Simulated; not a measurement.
# AlH3TeS at 6 levels of theory: results, times and hardware

AlH3TeS has 6 atoms, and is taken here as neutral and with spin multiplicity 1. A run at the CCSD(T)/def2-TZVPP level (176 basis functions) took 59 s, on 2 threads of an Arm Neoverse V1.

Neighbour distances: Al–Te 2.78 Å, Al–S 2.04 Å, Te–H 1.65 to 1.69 Å, Al–H 1.57 Å. Single points, computed with an electronic-structure code. Settings: def2-TZVPP (176 functions); core potential. Each run used 2 threads of an Arm Neoverse V1.

| Method | Energy (hartree) | Correlation energy (hartree) | HOMO–LUMO gap (eV) | Wall time | Notes |
| --- | --- | --- | --- | --- | --- |
| PBE-D4 | −910.17301 | – | – | 2.4 s |  |
| r²SCAN-D4 | −910.53604 | – | – | 5.5 s |  |
| B3LYP-D4 | −910.62505 | – | – | 3.4 s |  |
| PBE0-D4 | −910.24343 | – | 4.76 | 3.5 s |  |
| ωB97M-V | −910.40538 | – | – | 11 s |  |
| CCSD(T) | −908.98886 | −0.76388 | – | 59 s | 14 frozen orbitals |

On like hardware and at like settings, r²SCAN-D4 took about 2.3 times as long as PBE-D4, ωB97M-V about 4.7 times and CCSD(T) about 25 times.

The CCSD(T) run was launched with `dft run in.yaml --threads 2 --pin off --events-out ev --progress --plain --max-ram 4352MiB`.

Each time is the wall time of a single run on a shared host, where other jobs can slow it. The program was a development build of December 2026, and later builds may differ in speed. Unless noted, its times include a search for a lower state from other starts. The results hold for the settings shown, and need not be converged.
